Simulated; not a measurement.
# Timings for CH4BLiSi: HF and r²SCAN

CH4BLiSi has 8 atoms, and is taken here as neutral and with spin multiplicity 1. A run at the r²SCAN-D4/def2-SVP level (75 basis functions) took 2.8 s, on 1 thread of an Arm Neoverse V1. Every run below took under ten seconds.

Neighbour distances include: Si–C 1.90 Å, Li–Si 2.51 Å, B–C 1.38 Å, Li–C 2.22 Å. Single points, run with an electronic-structure code. Each one ran with 1 thread of an Arm Neoverse V1.

| Method | Basis | Energy (hartree) | Wall time | Notes |
| --- | --- | --- | --- | --- |
| r²SCAN-D4 | def2-SVP (75 functions) | −361.99687 | 2.8 s | no search from other starts |
| HF | STO-3G (28 functions) | −356.89899 | 0.16 s |  |

No ratio is drawn from the two times, since the runs differ in settings.

The r²SCAN-D4/def2-SVP run was launched with `dft run input.yaml --threads 1 --pin off --max-ram 2610MiB --events-out events.jsonl --progress --plain --runs-dir runs`.

Times are wall-clock times, each measured once on a host shared with other jobs, which makes it rough. The times of the program are those of a development build of December 2026. Unless noted, its times include a search for a lower state from other starts. Results belong to these settings; their convergence is not shown here.
